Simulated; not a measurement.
# C2H7GaO: results and run times by method

C2H7GaO has 11 atoms, and is taken here with a charge of +1 and with spin multiplicity 2. A run at the CCSD(T)/def2-TZVPP level (239 basis functions) finished in 20 s, on one NVIDIA H100 GPU and 2 threads of an AMD EPYC 7R13 (Zen 3). Every run below took under a minute.

Neighbour distances include: Ga–O 2.32 Å, Ga–C 1.97 Å, C–O 1.48 Å, C–C 1.50 Å. Single points, run with an electronic-structure code. Settings: unrestricted.

| Method | Basis | Energy (hartree) | Correlation energy (hartree) | Wall time | Hardware | Notes |
| --- | --- | --- | --- | --- | --- | --- |
| PBE-D4 | def2-TZVPP (239 functions) | −2079.73045 | – | 7.0 s | 2 threads, AMD EPYC 7R13 (Zen 3) |  |
| r²SCAN-D4 | def2-TZVPP (239 functions) | −2080.11340 | – | 14 s | 2 threads, AMD EPYC 7R13 (Zen 3) |  |
| B3LYP-D4 | def2-TZVPP (239 functions) | −2080.27261 | – | 13 s | 2 threads, AMD EPYC 7R13 (Zen 3) |  |
| PBE0-D4 | def2-TZVPP (239 functions) | −2079.77657 | – | 13 s | 2 threads, AMD EPYC 7R13 (Zen 3) |  |
| ωB97M-V | def2-TZVPP (239 functions) | −2080.01996 | – | 29 s | 2 threads, AMD EPYC 7R13 (Zen 3) |  |
| B2PLYP | def2-TZVPP (239 functions) | −2079.70905 | – | 30 s | 2 threads, AMD EPYC 7R13 (Zen 3) | 12 frozen orbitals |
| MP2 | def2-QZVPP (470 functions) | −2078.77660 | −1.08502 | 12 s | 1 × NVIDIA H100 + 2 threads, AMD EPYC 7R13 (Zen 3) | 12 frozen orbitals |
| CCSD(T) | def2-TZVPP (239 functions) | −2078.50712 | −0.86416 | 20 s | 1 × NVIDIA H100 + 2 threads, AMD EPYC 7R13 (Zen 3) | 12 frozen orbitals |

No ratio to PBE-D4/def2-TZVPP is drawn for the higher levels, because of different hardware or settings or searches for a lower state.

The CCSD(T)/def2-TZVPP run was launched with `dft run in.yaml --threads 2 --pin off --events-out ev --progress --plain --max-ram 32768MiB --backend cuda --devices 0, --max-vram 18GiB`.

Times are wall-clock times, each measured once on a host shared with other jobs, which makes it rough. Other jobs may have used the GPU too. The program was a development build of December 2026, and later builds may differ in speed. Unless noted, its times include a search for a lower state from other starts. The results hold for the settings shown, and need not be converged.
